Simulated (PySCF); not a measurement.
# How long does PBE0 take for C4H12GeSi?

C4H12GeSi (SMILES [SiH3][GeH2][CH]1CCC1) has 18 atoms, and is taken here as neutral and with spin multiplicity 1. An NMR calculation at the PBE0/pcSseg-1 level (193 basis functions) finished in 73 s in PySCF, on 1 thread of an Arm Neoverse N1. Every run below took under five minutes.

Neighbour distances include: Ge–Si 2.39 Å, Ge–C 1.97 Å, C–C 1.54 to 1.55 Å, Ge–H 1.55 Å. NMR calculations, computed with PySCF 2.14.0 (with in-house routines). Settings: pcSseg-1 (193 functions); density fitting. Each run used 1 thread of an Arm Neoverse N1.
- KT2: 64 s; mean C shielding 155.5 ppm, mean H shielding 28.30 ppm, HOMO–LUMO gap 6.14 eV
- PBE0 (also field gradients and fields on a grid): 73 s; mean C shielding 160.6 ppm, mean H shielding 28.53 ppm, HOMO–LUMO gap 8.16 eV

No cost ratio is given, since the runs differ in settings.

Times are wall-clock times, each measured once on a shared host, where other jobs can slow it. Results belong to these settings; their convergence is not shown here.
